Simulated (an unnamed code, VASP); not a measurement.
The cost of calculations on MoSe2O

The system is a slab of composition MoSe2O. A run at the r²SCAN-D3(BJ) level (4 atoms, 9×9×1 k mesh) took 11 min in VASP, with 1 MPI rank on an AMD EPYC (Zen 5).

Cell: 4 atoms, edges of 3.282, 3.282 and 20.350 Å, angles of 90°, 90° and 120°. Single point with forces and populations, run with the unnamed code. Settings: plane waves to 420 eV with PAW (an earlier set); a 9×9×1 k mesh; spin-polarised; PBE-D3(BJ). Result: no gap, largest force 0.091 eV/Å, net moment 1.97 μB.

Another structure of this composition: 4 atoms, edges of 3.282, 3.282 and 18.850 Å, angles of 90°, 90° and 120°. Single point with forces, stress and populations, computed with VASP 6.6.1. Settings: plane waves to 580 eV with PAW (Mo_sv, O, Se); a 9×9×1 k mesh; spin-polarised. r²SCAN-D3(BJ) took 11 min with 1 MPI rank on an AMD EPYC (Zen 5). Result: no gap, largest force 1.074 eV/Å.

The forces show that the atoms are well away from equilibrium. The time of r²SCAN-D3(BJ) includes a first step with PBE, which took 3.5 min.

Each step of the r²SCAN-D3(BJ) run was launched with:
    mpirun -np 1 vasp_std > vasp.out

Each time is the wall time of a single run on a shared host, where other jobs can slow it. The results hold for the settings shown, and need not be converged.
